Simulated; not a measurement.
# C3H4BN: results and run times by method

C3H4BN (SMILES B.C#CC#N) has 9 atoms, and is taken here as neutral and with spin multiplicity 1. A run at the RPA@PBE/def2-TZVPD level (221 basis functions) finished in 14 s, on 1 thread of an Intel Xeon at 2.7 GHz. Every run below took under a minute.

Neighbour distances: C–N 1.15 Å, C–C 1.20 to 1.37 Å, C–H 1.07 Å, B–H 1.19 Å. No bond of normal length joins BH3 and C3HN, which come within 2.25 Å. Single points, run with an electronic-structure code. Hardware for each run: 1 thread of an Intel Xeon at 2.7 GHz.

| Method | Basis | Energy (hartree) | Correlation energy (hartree) | Wall time | Notes |
| --- | --- | --- | --- | --- | --- |
| PBEsol | 6-31G* (83 functions) | −195.05099 | – | 2.3 s |  |
| B3LYP-D4 | def2-TZVPD (221 functions) | −196.26739 | – | 11 s |  |
| HSE06 | 6-31G* (83 functions) | −195.90388 | – | 2.7 s |  |
| MP2 | def2-TZVPD (221 functions) | −195.74588 | −0.74337 | 15 s | 5 frozen orbitals |
| RPA@PBE | def2-TZVPD (221 functions) | −196.16029 | −1.20329 | 14 s | 5 frozen orbitals |
| CCSD(T) | 6-31G* (83 functions) | −195.59092 | −0.66147 | 9.3 s | 5 frozen orbitals |

On like hardware and at like settings, HSE06/6-31G* took about 1.2 times as long as PBEsol/6-31G*. No ratio to PBEsol/6-31G* is drawn for the other higher levels, since the runs differ in settings.

The RPA@PBE/def2-TZVPD run was launched with `dft run molecule.yaml --threads 1 --pin off --max-ram 2610MiB --events-out events.jsonl --progress --plain --runs-dir runs`.

Each time is the wall time of a single run on a host shared with other jobs, which makes it rough. The program was a development build of December 2026, and later builds may differ in speed. Unless noted, its times include a search for a lower state from other starts. Results belong to these settings; their convergence is not shown here.
